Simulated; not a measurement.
C12H10O4Zr at 3 levels of theory: results, times and hardware

C12H10O4Zr has 27 atoms, and is taken here with a charge of −1 and with spin multiplicity 2. A run at the PBE0-D4/def2-TZVP level (596 basis functions) finished in 4.6 s, on one NVIDIA H100 GPU and 2 threads of an AMD EPYC 7R13 (Zen 3).

Neighbour distances include: Zr–O 2.05 Å, Zr–C 2.53 to 2.97 Å, C–O 1.21 to 1.34 Å, C–C 1.42 to 1.58 Å. Single points, computed with an electronic-structure code. Settings: def2-TZVP (596 functions); unrestricted; no search from other starts; density fitting; core potential. Hardware for each run: one NVIDIA H100 GPU and 2 threads of an AMD EPYC 7R13 (Zen 3).

Method   Energy (hartree)  Wall time  Notes
PBE-D4   −810.93754        4.2 s      started from an earlier run
PBE0-D4  −810.93390        4.6 s
ωB97M-V  −811.46188        9.0 s      started from an earlier run

No ratio to PBE-D4 is drawn for PBE0-D4 or ωB97M-V, because of different settings or a start from an earlier run. The highest filled level lies above zero in at least one run, where the extra charge is then held only by the finite basis.

The PBE0-D4 run was launched with:
    dft run in.yaml --threads 2 --pin off --events-out ev --progress --plain --max-ram 22528MiB --backend cuda --devices 0, --max-vram 18GiB

Each time is the wall time of a single run on a host shared with other jobs, which makes it rough. Other jobs may have used the GPU too. The program was a development build of December 2026, and later builds may differ in speed. Results belong to these settings; their convergence is not shown here.
